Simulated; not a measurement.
# How long does CCSD take for AlBSi?

AlBSi has 3 atoms, and is taken here with a charge of +1 and with spin multiplicity 2. A run at the CCSD/6-31G* level (53 basis functions) finished in 1.2 s, on 1 thread of an AMD EPYC 9R45 (Zen 5). Every run below took under a minute.

Neighbour distances: Al–Si 2.37 Å, Al–B 2.04 Å. Single points, run with an electronic-structure code.

| Method | Basis | Energy (hartree) | Correlation energy (hartree) | Wall time | Hardware | Notes |
| --- | --- | --- | --- | --- | --- | --- |
| PBE | cc-pVTZ (98 functions) | −555.95221 | – | 6.5 s | 1 × NVIDIA H100 + 2 threads, AMD EPYC 7R13 (Zen 3) | unrestricted |
| r²SCAN | cc-pVTZ (98 functions) | −556.20092 | – | 17 s | 1 × NVIDIA H100 + 2 threads, AMD EPYC 7R13 (Zen 3) | unrestricted |
| HF | cc-pVTZ (98 functions) | −555.11390 | – | 19 s | 1 thread, AMD EPYC 7R13 (Zen 3) | unrestricted |
| B3LYP | cc-pVTZ (98 functions) | −556.31192 | – | 9.0 s | 1 × NVIDIA H100 + 2 threads, AMD EPYC 7R13 (Zen 3) | unrestricted |
| PBE0 | cc-pVTZ (98 functions) | −555.99752 | – | 7.0 s | 1 × NVIDIA H100 + 2 threads, AMD EPYC 7R13 (Zen 3) | unrestricted |
| ωB97M-V | cc-pVTZ (98 functions) | −556.22077 | – | 11 s | 1 × NVIDIA H100 + 2 threads, AMD EPYC 7R13 (Zen 3) | unrestricted |
| B2PLYP | cc-pVTZ (98 functions) | −556.00567 | – | 7.0 s | 1 × NVIDIA H100 + 2 threads, AMD EPYC 7R13 (Zen 3) | 11 frozen orbitals; unrestricted |
| RPA@PBE | cc-pVTZ (98 functions) | −555.45627 | −0.41602 | 12 s | 1 × NVIDIA H100 + 2 threads, AMD EPYC 7R13 (Zen 3) | 11 frozen orbitals; unrestricted |
| MRCISD+Q(9,9) | cc-pVDZ (50 functions) | −555.26586 | – | 54 s | 1 thread, AMD EPYC 9R45 (Zen 5) | frozen core; restricted open-shell |
| CCSD | 6-31G* (53 functions) | −555.19661 | −0.14588 | 1.2 s | 1 thread, AMD EPYC 9R45 (Zen 5) | 11 frozen orbitals; unrestricted; no search from other starts |

No ratio to PBE/cc-pVTZ is drawn for the higher levels, because of different hardware or settings or searches for a lower state. ⟨S²⟩ of the unrestricted determinant reaches 2.68, against 0.75 for a pure spin state. The T1 diagnostic reaches 0.066, so coupled cluster is less dependable here than usual.

The CCSD/6-31G* run was launched with `dft run in.yaml --threads 1 --pin off --events-out ev --progress --plain --max-ram 2393MiB`.

Each time is the wall time of a single run on a host shared with other jobs, which makes it rough. Other jobs may have used the GPU too. The program was a development build of December 2026, and later builds may differ in speed. Unless noted, its times include a search for a lower state from other starts. The results hold for the settings shown, and need not be converged.
